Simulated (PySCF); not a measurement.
# Timings for C2H9GeNS: CAM-B3LYP and PBE0

C2H9GeNS (SMILES C[N](C)[GeH2][SH]) has 14 atoms, and is taken here as neutral and with spin multiplicity 1. An NMR calculation at the PBE0/pcSseg-2 level (340 basis functions) needed 2.1 min in PySCF, on 1 thread of an Arm Neoverse N1. Every run below took under five minutes.

Neighbour distances include: Ge–S 2.23 Å, Ge–N 1.82 Å, C–N 1.44 Å, Ge–H 1.54 to 1.55 Å. TDDFT calculation with polarisability, computed with PySCF 2.14.0 (with in-house routines). Settings: def2-SVPD (197 functions); density fitting; continuum solvent, chloroform. CAM-B3LYP (6 singlets) took 58 s on 1 thread of an Arm Neoverse N1. Result: lowest singlet excitation 5.45 eV, HOMO–LUMO gap 8.36 eV.

The geometry is the same as above. NMR calculation, run with PySCF 2.14.0 (with in-house routines). Settings: pcSseg-2 (340 functions); density fitting. PBE0 took 2.1 min on 1 thread of an Arm Neoverse N1. Result: mean C shielding 143.0 ppm, mean H shielding 28.22 ppm, HOMO–LUMO gap 6.24 eV.

Times are wall-clock times, each measured once on a host shared with other jobs, which makes it rough. The results hold for the settings shown, and need not be converged.
